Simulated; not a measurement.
# How long does CCSD(T) take for C3H5BN2S?

C3H5BN2S (SMILES Bc1cncn1S) has 12 atoms, and is taken here as neutral and with spin multiplicity 1. A run at the CCSD(T)/def2-SVP level (127 basis functions) took 16 s, on 2 threads of an Intel Xeon Platinum 8488C (Sapphire Rapids). Every run below took under a minute.

Neighbour distances include: N–S 1.72 Å, C–N 1.32 to 1.41 Å, C–C 1.40 Å, B–C 1.51 Å. Single points, computed with an electronic-structure code. Each one ran with 2 threads of an Intel Xeon Platinum 8488C (Sapphire Rapids).

| Method | Basis | Energy (hartree) | Correlation energy (hartree) | Wall time | Notes |
| --- | --- | --- | --- | --- | --- |
| MP2 | def2-TZVPP (298 functions) | −648.83809 | −1.14470 | 9.6 s | 11 frozen orbitals |
| CCSD(T) | def2-SVP (127 functions) | −648.28598 | −1.01160 | 16 s | 11 frozen orbitals |

No cost ratio is given, since the runs differ in settings.

Another geometry was used too. Neighbour distances include: N–S 1.71 Å, C–N 1.30 to 1.40 Å, C–C 1.39 Å, B–C 1.52 Å. Single point, run with an electronic-structure code. Settings: def2-SVP (127 functions); no search from other starts. r²SCAN-D4 took 1.8 s on 2 threads of an Intel Xeon Platinum 8488C (Sapphire Rapids). Result: energy −649.35212 hartree, HOMO–LUMO gap 3.94 eV.

The CCSD(T)/def2-SVP run was launched with `dft run input.yaml --threads 2 --pin off --max-ram 5220MiB --events-out events.jsonl --progress --plain --runs-dir runs`.

Each time is the wall time of a single run on a host shared with other jobs, which makes it rough. The times of the program are those of a development build of December 2026. Unless noted, its times include a search for a lower state from other starts. The results hold for the settings shown, and need not be converged.
